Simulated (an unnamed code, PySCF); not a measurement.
C5H7OP: results and run times by method

C5H7OP (SMILES CC1=CC=C[PH]1=O) has 14 atoms, and is taken here as neutral and with spin multiplicity 1. A TDDFT calculation at the CAM-B3LYP/def2-SVPD level (203 basis functions) finished in PySCF.

Neighbour distances include: P–O 1.46 Å, C–P 1.81 to 1.82 Å, C–C 1.34 to 1.48 Å, P–H 1.40 Å. Single points, run with the unnamed code. Each run used 4 threads of an Arm Neoverse V1.

Method     Basis                     Energy (hartree)  Wall time  Notes
r²SCAN-D4  def2-SVP (137 functions)  −610.80117        1.9 s      no search from other starts
HF         STO-3G (46 functions)     −601.67938        0.18 s

No cost ratio is given, since the runs differ in settings.

Another geometry was used too. Neighbour distances include: P–O 1.47 Å, C–P 1.83 to 1.98 Å, C–C 1.35 to 1.48 Å, P–H 1.50 Å. TDDFT calculation with polarisability, computed with PySCF 2.14.0 (with in-house routines). Settings: def2-SVPD (203 functions); density fitting; CAM-B3LYP (5 singlets and 2 triplets). Result: lowest singlet excitation 3.60 eV, HOMO–LUMO gap 6.95 eV.

The r²SCAN-D4/def2-SVP run was launched with:
    dft run input.yaml --threads 4 --pin off --max-ram 7830MiB --events-out events.jsonl --progress --plain --runs-dir runs

Times are wall-clock times, each measured once on a shared host, where other jobs can slow it. The times of the unnamed code are those of a development build of December 2026. Unless noted, its times include a search for a lower state from other starts. Results belong to these settings; their convergence is not shown here.
